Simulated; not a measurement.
# What PBE and PBE0 cost for In14CO24

The system is a supercell of composition In14CO24 with a charge of −1 per cell. A run at the PBE0 level (39 atoms, 1×1×1 shifted k mesh) finished in 4.7 min, on 8 threads of an AMD EPYC 9R45 (Zen 5), building on an earlier run. Every run below took under five minutes.

Cell: 39 atoms, edges of 8.910 Å, angles of 109.5°, 13.96 Å³ per atom. Single points with forces, run with an electronic-structure code. Settings: plane waves to 420 eV with PAW (an earlier set); a 1×1×1 shifted k mesh; spin-polarised; total moment held. Hardware for each run: 8 threads of an AMD EPYC 9R45 (Zen 5).

| Method | Gap (eV) | Largest force (eV/Å) | Net moment (μB) | Wall time | Notes |
| --- | --- | --- | --- | --- | --- |
| PBE | 0.07 | 1.347 | 1.00 | 11 s |  |
| PBE0 | 1.51 | 1.811 | 1.00 | 4.7 min | started from an earlier run |

No ratio is drawn from the two times, since the runs differ in settings. The gap is 1.44 eV wider with PBE0 than with PBE. The forces show that the atoms are well away from equilibrium.

The PBE0 run was launched with `dft run input.yaml --threads 8 --pin off --max-ram 19783MiB --backend cpu --events-out ev --progress --plain --runs-dir out`.

Each time is the wall time of a single run on a shared host, where other jobs can slow it. The program was a development build of December 2026, and later builds may differ in speed. With spin, its times can include a search for a lower state. Gaps lie between the cell's highest filled and lowest empty level on the k mesh. The 1×1×1 mesh is coarse, and a denser one would cost more. Results belong to these settings; their convergence is not shown here.
